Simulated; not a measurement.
C4H7CuN2Se: results and run times by method

C4H7CuN2Se has 15 atoms, and is taken here as neutral and with spin multiplicity 1. A run at the CCSD(T)/def2-SVP level (182 basis functions) needed 3.1 min, on 4 threads of an Arm Neoverse V1, building on an earlier run. Every run below took under five minutes.

Neighbour distances include: Cu–Se 2.27 Å, C–Se 1.97 Å, Cu–C 1.91 Å, C–N 1.35 to 1.38 Å. Single points, run with an electronic-structure code. Settings: no search from other starts. Each run used 4 threads of an Arm Neoverse V1.

Method     Basis                      Energy (hartree)  Correlation energy (hartree)  HOMO–LUMO gap (eV)  Dipole (D)  Wall time  Notes
PBE-D4     def2-TZVP (321 functions)  −4307.45637       –                             2.05                –           7.0 s      started from an earlier run
r²SCAN-D4  def2-TZVP (321 functions)  −4308.20072       –                             2.40                –           14 s       started from an earlier run
HF         def2-TZVP (321 functions)  −4303.34025       –                             9.02                –           12 s       started from an earlier run
B3LYP-D4   6-31G (122 functions)      −4307.61556       –                             3.70                –           3.6 s
LC-ωPBE    def2-TZVP (321 functions)  −4307.65057       –                             8.70                –           9.5 s      started from an earlier run
PBE0-D4    def2-TZVP (321 functions)  −4307.53881       –                             3.98                10.53       23 s       started from an earlier run; also forces
MP2        def2-TZVP (321 functions)  −4305.11180       −1.77152                      –                   –           16 s       24 frozen orbitals; started from an earlier run
RPA@PBE    def2-TZVP (321 functions)  −4305.80858       −2.59388                      –                   –           22 s       24 frozen orbitals; started from an earlier run
CCSD(T)    def2-SVP (182 functions)   −4304.01070       −1.48991                      –                   –           3.1 min    24 frozen orbitals; started from an earlier run

No ratio to PBE-D4/def2-TZVP is drawn for the higher levels, because of different settings or a start from an earlier run.

The CCSD(T)/def2-SVP run was launched with:
    dft run in.yaml --threads 4 --pin off --events-out ev --progress --plain --max-ram 4787MiB

Each time is the wall time of a single run on a host shared with other jobs, which makes it rough. The program was a development build of December 2026, and later builds may differ in speed. Results belong to these settings; their convergence is not shown here.
